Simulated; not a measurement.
What BLYP and CCSD(T) cost for C6H7ClF4O2Ti

C6H7ClF4O2Ti (SMILES CC1=CC(C(F)(F)F)=[O+][Ti-]([CH3])([F])([Cl])[O]1) has 21 atoms, and is taken here as neutral and with spin multiplicity 1. A run at the CCSD(T)/def2-TZVPP level (576 basis functions) finished in 1.9 min, on one NVIDIA H100 GPU and 11 threads of an AMD EPYC 7R13 (Zen 3). Every run below took under five minutes.

Neighbour distances include: Ti–Cl 2.20 Å, Ti–F 1.76 Å, Ti–O 1.97 to 2.04 Å, Ti–C 2.05 Å. Single points, run with an electronic-structure code. Hardware for each run: one NVIDIA H100 GPU and 11 threads of an AMD EPYC 7R13 (Zen 3).

Method      Basis                        Energy (hartree)  Correlation energy (hartree)  HOMO–LUMO gap (eV)  Dipole (D)  Wall time  Notes
BLYP-D4     def2-TZVPP (576 functions)   −2092.85612       –                             2.95                –           2.3 s
revPBE-D4   def2-TZVPP (576 functions)   −2092.55278       –                             2.99                –           2.3 s
B97M-V      def2-TZVPP (576 functions)   −2092.42163       –                             3.53                –           3.4 s
r²SCAN-D4   def2-TZVPP (576 functions)   −2092.51752       –                             3.34                5.02        2.8 s      also forces
HSE06-D4    def2-TZVPP (576 functions)   −2091.71041       –                             4.43                –           3.0 s
PBE0-D4     def2-TZVPP (576 functions)   −2091.76274       –                             5.21                –           2.5 s
r²SCAN0-D4  def2-TZVPP (576 functions)   −2092.36095       –                             5.47                –           2.8 s
PBE-QIDH    def2-TZVPP (576 functions)   −2091.43595       –                             –                   –           4.3 s      22 frozen orbitals
MP2         def2-QZVPP (1057 functions)  −2090.57400       −3.28987                      –                   –           8.0 s      22 frozen orbitals
RPA@PBE     def2-TZVPP (576 functions)   −2091.68892       −4.70253                      –                   –           6.0 s      22 frozen orbitals
CCSD(T)     def2-TZVPP (576 functions)   −2090.43974       −3.21708                      –                   –           1.9 min    22 frozen orbitals

No ratio to BLYP-D4/def2-TZVPP is drawn for the higher levels, because of different settings or a GPU on a shared host.

The CCSD(T)/def2-TZVPP run was launched with:
    dft run in.yaml --threads 11 --pin off --events-out ev --progress --plain --max-ram 110592MiB --backend cuda --devices 0, --max-vram 75GiB

Times are wall-clock times, each measured once on a host shared with other jobs, which makes it rough. The times of the program are those of a development build of December 2026. Unless noted, its times include a search for a lower state from other starts. Results belong to these settings; their convergence is not shown here.
